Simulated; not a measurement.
# HfHCl: results and run times by method

HfHCl has 3 atoms, and is taken here with a charge of +1 and with spin multiplicity 2. A run at the CCSDT(Q)/def2-SVP level (55 basis functions) needed 9.0 s, on one NVIDIA H100 GPU and 2 threads of an AMD EPYC 7R13 (Zen 3). Every run below took under a minute.

Neighbour distances: Hf–Cl 2.34 Å, Hf–H 1.88 Å. Single points, run with an electronic-structure code. Settings: def2-SVP (55 functions); core potential.

| Method | Energy (hartree) | Correlation energy (hartree) | Wall time | Hardware | Notes |
| --- | --- | --- | --- | --- | --- |
| PBE | −508.15014 | – | 16 s | 1 thread, AMD EPYC 7R13 (Zen 3) | unrestricted |
| revPBE | −508.29336 | – | 10 s | 1 thread, AMD EPYC 7R13 (Zen 3) | unrestricted |
| r²SCAN | −508.31325 | – | 21 s | 1 thread, AMD EPYC 7R13 (Zen 3) | unrestricted |
| HF | −507.12744 | – | 2.4 s | 1 thread, AMD EPYC 7R13 (Zen 3) | unrestricted |
| B3LYP | −508.35985 | – | 3.1 s | 1 thread, AMD EPYC 7R13 (Zen 3) | unrestricted |
| PBE0 | −508.15612 | – | 6.5 s | 1 thread, AMD EPYC 7R13 (Zen 3) | unrestricted |
| ωB97M-V | −508.22127 | – | 30 s | 1 thread, AMD EPYC 7R13 (Zen 3) | unrestricted |
| B2PLYP | −508.00918 | – | 6.0 s | 1 thread, AMD EPYC 7R13 (Zen 3) | 9 frozen orbitals; unrestricted |
| RPA@PBE | −507.45184 | −0.35725 | 17 s | 1 thread, AMD EPYC 7R13 (Zen 3) | 9 frozen orbitals; unrestricted |
| CCSD(T) | −507.33930 | −0.21357 | 11 s | 1 thread, AMD EPYC 7R13 (Zen 3) | 9 frozen orbitals; restricted open-shell |
| CCSDT(Q) | −507.34031 | −0.21458 | 9.0 s | 1 × NVIDIA H100 + 2 threads, AMD EPYC 7R13 (Zen 3) | 9 frozen orbitals; restricted open-shell |

No ratio to PBE is drawn for the higher levels, because of different hardware or settings or searches for a lower state. CCSDT(Q) lies 1.01 millihartree below CCSD(T).

The CCSDT(Q) run was launched with `dft run in.yaml --threads 2 --pin off --events-out ev --progress --plain --max-ram 16896MiB --backend cuda --devices 0, --max-vram 18GiB`.

Times are wall-clock times, each measured once on a shared host, where other jobs can slow it. Other jobs may have used the GPU too. The program was a development build of December 2026, and later builds may differ in speed. Unless noted, its times include a search for a lower state from other starts. Results belong to these settings; their convergence is not shown here.
